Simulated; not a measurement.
# How long does RPA@PBE take for Ag7Se?

Ag7Se has 8 atoms, and is taken here with a charge of +1 and with spin multiplicity 1. A run at the RPA@PBE/def2-TZVP level (328 basis functions) finished in 67 s, on 4 threads of an Arm Neoverse V1, building on an earlier run.

Neighbour distances: Ag–Ag 2.72 to 3.10 Å, Ag–Se 2.60 to 2.84 Å. Single points, computed with an electronic-structure code. Settings: def2-TZVP (328 functions); no search from other starts; core potential; started from an earlier run. Each one ran with 4 threads of an Arm Neoverse V1.
- LDA: 8.0 s; energy −3425.39393 hartree, HOMO–LUMO gap 1.12 eV
- PBE-D4 (also forces): 18 s; energy −3430.31206 hartree, HOMO–LUMO gap 1.13 eV
- r²SCAN-D4: 34 s; energy −3430.90346 hartree, HOMO–LUMO gap 1.27 eV
- LC-ωPBE: 21 s; energy −3430.30685 hartree, HOMO–LUMO gap 5.88 eV
- PBE0-D4: 38 s; energy −3430.23899 hartree, HOMO–LUMO gap 2.37 eV
- RPA@PBE (9 frozen orbitals): 67 s; energy −3427.28042 hartree, correlation energy −4.83527 hartree

No ratio to PBE-D4 is drawn for the higher levels, since the runs differ in settings.

The RPA@PBE run was launched with `dft run in.yaml --threads 4 --pin off --events-out ev --progress --plain --max-ram 4787MiB`.

Each time is the wall time of a single run on a shared host, where other jobs can slow it. The times of the program are those of a development build of December 2026. The results hold for the settings shown, and need not be converged.
